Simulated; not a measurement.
# Timings for CrB: PBE and r²SCAN

The system is a crystal of composition CrB. A run at the r²SCAN level (4 atoms, 15×15×10 k mesh) finished in 22 s, on 1 thread of an Arm Neoverse V1. Every run below took under a minute.

Cell: 4 atoms, space group P6_3/mmc, edges of 2.693, 2.693 and 5.841 Å, angles of 90°, 90° and 120°, 9.17 Å³ per atom. Single points with forces and stress, run with an electronic-structure code. Settings: a 15×15×10 k mesh; no spin polarisation. Each run used 1 thread of an Arm Neoverse V1.

| Method | Basis | Gap (eV) | Pressure (GPa) | Wall time | Notes |
| --- | --- | --- | --- | --- | --- |
| PBE | PAW, 420 eV | none | 0.0 | 6.2 s |  |
| r²SCAN | PAW, 500 eV | none | −3.5 | 22 s | also fields on a grid |

No ratio is drawn from the two times, since the runs differ in settings.

The r²SCAN run was launched with `dft run input.yaml --threads 1 --pin off --max-ram 2560MiB --backend cpu --events-out ev --progress --plain --runs-dir out`.

Each time is the wall time of a single run on a host shared with other jobs, which makes it rough. The times of the program are those of a development build of December 2026. Results belong to these settings; their convergence is not shown here.
